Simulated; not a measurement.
# Ti2O3: results and run times by method

The system is a crystal of composition Ti2O3. A relaxation of cell and atoms at the r²SCAN level (5 atoms, 6×6×4 k mesh) took 40 s, on 1 thread of an Intel Xeon 6975P-C (Granite Rapids).

Starting cell: 5 atoms, space group P-3m1, edges of 3.215, 3.215 and 5.002 Å, angles of 90°, 90° and 120°, 8.96 Å³ per atom. Relaxation of cell and atoms, computed with an electronic-structure code. Further output: populations. Settings: plane waves to 500 eV with PAW; a 6×6×4 k mesh; spin-polarised. r²SCAN took 40 s on 1 thread of an Intel Xeon 6975P-C (Granite Rapids). Result: relaxed volume 9.93 Å³/atom, no gap, net moment 2.00 μB.

Starting cell: 5 atoms, space group P-3m1, edges of 3.361, 3.361 and 5.226 Å, angles of 90°, 90° and 120°, 10.22 Å³ per atom. Relaxation of cell and atoms, run with an electronic-structure code. Further output: populations. Settings: plane waves to 420 eV with PAW; a 4×4×3 k mesh; spin-polarised. PBE took 13 s on 1 thread of an Arm Neoverse V1. Result: relaxed volume 10.11 Å³/atom, no gap, net moment 2.00 μB.

The r²SCAN run was launched with `dft run input.yaml --threads 1 --pin off --max-ram 2560MiB --backend cpu --events-out ev --progress --plain --runs-dir out`.

Times are wall-clock times, each measured once on a host shared with other jobs, which makes it rough. The times of the program are those of a development build of December 2026. The 4×4×3 mesh is coarse, and a denser one would cost more. Some runs may not have reached the lowest state. The results hold for the settings shown, and need not be converged.
